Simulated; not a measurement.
# What PBE and CCSD(T) cost for CH7AlF2

CH7AlF2 has 11 atoms, and is taken here as neutral and with spin multiplicity 1. A run at the CCSD(T)/def2-TZVPP level (233 basis functions) took 3.0 min, on 4 threads of an AMD EPYC. Every run below took under five minutes.

Neighbour distances include: Al–F 2.03 Å, Al–C 1.98 Å, Al–H 1.58 to 1.60 Å, F–H 0.93 to 0.96 Å. No bond of normal length joins CH6AlF and HF, which come within 1.56 Å. The geometry comes from a search for a transition state. Single points, computed with an electronic-structure code. Each one ran with 4 threads of an AMD EPYC.

| Method | Basis | Energy (hartree) | Correlation energy (hartree) | HOMO–LUMO gap (eV) | Wall time | Notes |
| --- | --- | --- | --- | --- | --- | --- |
| LDA | def2-TZVPP (233 functions) | −481.80320 | – | – | 3.5 s |  |
| PBE-D4 | def2-TZVPP (233 functions) | −484.16530 | – | – | 4.2 s |  |
| B97M-V | def2-TZVPP (233 functions) | −484.43152 | – | – | 13 s |  |
| r²SCAN-D4 | def2-TZVPP (233 functions) | −484.42069 | – | – | 6.5 s |  |
| HF | STO-3G (31 functions) | −476.52281 | – | – | 0.46 s |  |
| B3LYP-D4 | def2-TZVPP (233 functions) | −484.60191 | – | – | 6.5 s |  |
| PBE0-D4 | def2-TZVPP (233 functions) | −484.19984 | – | 7.60 | 8.0 s |  |
| ωB97M-V | def2-TZVPP (233 functions) | −484.44899 | – | – | 15 s |  |
| PBE-QIDH | def2-TZVPP (233 functions) | −484.08432 | – | – | 12 s | 8 frozen orbitals |
| MP2 | def2-QZVPP (451 functions) | −483.76524 | −0.89367 | – | 36 s | 8 frozen orbitals |
| RPA@PBE | def2-TZVPP (233 functions) | −484.13916 | −1.33502 | – | 11 s | 8 frozen orbitals |
| CCSD(T) | def2-TZVPP (233 functions) | −483.73670 | −0.88381 | – | 3.0 min | 8 frozen orbitals |

With matching settings and hardware, PBE-QIDH/def2-TZVPP took about 2.8 times as long as PBE-D4/def2-TZVPP, RPA@PBE/def2-TZVPP about 2.6 times and CCSD(T)/def2-TZVPP about 43 times. No ratio to PBE-D4/def2-TZVPP is drawn for PBE0-D4/def2-TZVPP or MP2/def2-QZVPP, because of different settings or possibly different loads on the hosts.

The CCSD(T)/def2-TZVPP run was launched with `dft run in.yaml --threads 4 --pin off --events-out ev --progress --plain --max-ram 9574MiB`.

Times are wall-clock times, each measured once on a shared host, where other jobs can slow it. The times of the program are those of a development build of December 2026. Unless noted, its times include a search for a lower state from other starts. The results hold for the settings shown, and need not be converged.
